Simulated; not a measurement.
# C10H28In2N2 at 3 levels of theory: results, times and hardware

C10H28In2N2 has 42 atoms, and is taken here as neutral and with spin multiplicity 3, which need not be its ground state. A run at the PBE0-D4/def2-TZVP level (640 basis functions) needed 19 s, on one NVIDIA H100 GPU and 2 threads of an AMD EPYC 7R13 (Zen 3). Every run below took under a minute.

Neighbour distances include: In–In 3.35 Å, In–N 2.27 to 2.28 Å, In–C 2.20 to 2.21 Å, C–N 1.47 Å. Single points, computed with an electronic-structure code. Settings: def2-TZVP (640 functions); unrestricted; no search from other starts; density fitting; core potential. Each run used one NVIDIA H100 GPU and 2 threads of an AMD EPYC 7R13 (Zen 3).
- PBE-D4 (started from an earlier run): 19 s; energy −887.08609 hartree
- r²SCAN-D4 (started from an earlier run): 23 s; energy −887.58377 hartree
- PBE0-D4: 19 s; energy −887.13894 hartree

No ratio to PBE-D4 is drawn for r²SCAN-D4 or PBE0-D4, because of different settings or a start from an earlier run.

The PBE0-D4 run was launched with `dft run in.yaml --threads 2 --pin off --events-out ev --progress --plain --max-ram 22528MiB --backend cuda --devices 0, --max-vram 18GiB`.

Each time is the wall time of a single run on a shared host, where other jobs can slow it. Other jobs may have used the GPU too. The program was a development build of December 2026, and later builds may differ in speed. Results belong to these settings; their convergence is not shown here.
